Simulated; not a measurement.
# CH3F3O2W: results and run times by method

CH3F3O2W (SMILES C[O][W](=[O])([F])([F])[F]) has 10 atoms, and is taken here as neutral and with spin multiplicity 1. A run at the CCSD(T)/def2-SVP level (131 basis functions) needed 43 s, on 4 threads of an Arm Neoverse V1. Every run below took under a minute.

Neighbour distances: W–F 1.86 to 1.87 Å, W–O 1.68 to 1.84 Å, C–O 1.40 Å, C–H 1.09 Å. Single points, run with an electronic-structure code. Settings: core potential. Each one ran with 4 threads of an Arm Neoverse V1.

| Method | Basis | Energy (hartree) | Correlation energy (hartree) | HOMO–LUMO gap (eV) | Dipole (D) | Wall time | Notes |
| --- | --- | --- | --- | --- | --- | --- | --- |
| LDA | def2-TZVPP (284 functions) | −554.05699 | – | 4.27 | – | 1.9 s |  |
| revPBE-D4 | def2-TZVPP (284 functions) | −557.41262 | – | 4.37 | – | 3.2 s |  |
| B97M-V | def2-TZVPP (284 functions) | −557.32461 | – | 4.84 | – | 16 s |  |
| r²SCAN-D4 | def2-TZVPP (284 functions) | −557.30946 | – | 4.72 | 4.04 | 7.0 s | also forces |
| HSE06-D4 | def2-TZVPP (284 functions) | −556.94397 | – | 5.87 | – | 5.5 s |  |
| PBE0-D4 | def2-TZVPP (284 functions) | −556.96560 | – | 6.65 | – | 4.8 s |  |
| r²SCANh-D4 | def2-TZVPP (284 functions) | −557.24544 | – | 5.60 | – | 8.5 s |  |
| B2PLYP | def2-TZVPP (284 functions) | −557.07287 | – | – | – | 10 s | 6 frozen orbitals |
| MP2 | def2-TZVPP (284 functions) | −556.38747 | −1.91058 | – | – | 6.0 s | 6 frozen orbitals |
| RPA@PBE | def2-TZVPP (284 functions) | −557.13853 | −2.79335 | – | – | 12 s | 6 frozen orbitals |
| CCSD(T) | def2-SVP (131 functions) | −555.30204 | −1.48070 | – | – | 43 s | 6 frozen orbitals |

On like hardware and at like settings, B2PLYP/def2-TZVPP took about 5.2 times as long as LDA/def2-TZVPP, MP2/def2-TZVPP about 3.1 times and RPA@PBE/def2-TZVPP about 6.3 times. No ratio to LDA/def2-TZVPP is drawn for r²SCAN-D4/def2-TZVPP or CCSD(T)/def2-SVP, since the runs differ in settings.

The CCSD(T)/def2-SVP run was launched with `dft run in.yaml --threads 4 --pin off --events-out ev --progress --plain --max-ram 11315MiB`.

Times are wall-clock times, each measured once on a host shared with other jobs, which makes it rough. The program was a development build of December 2026, and later builds may differ in speed. Unless noted, its times include a search for a lower state from other starts. Results belong to these settings; their convergence is not shown here.
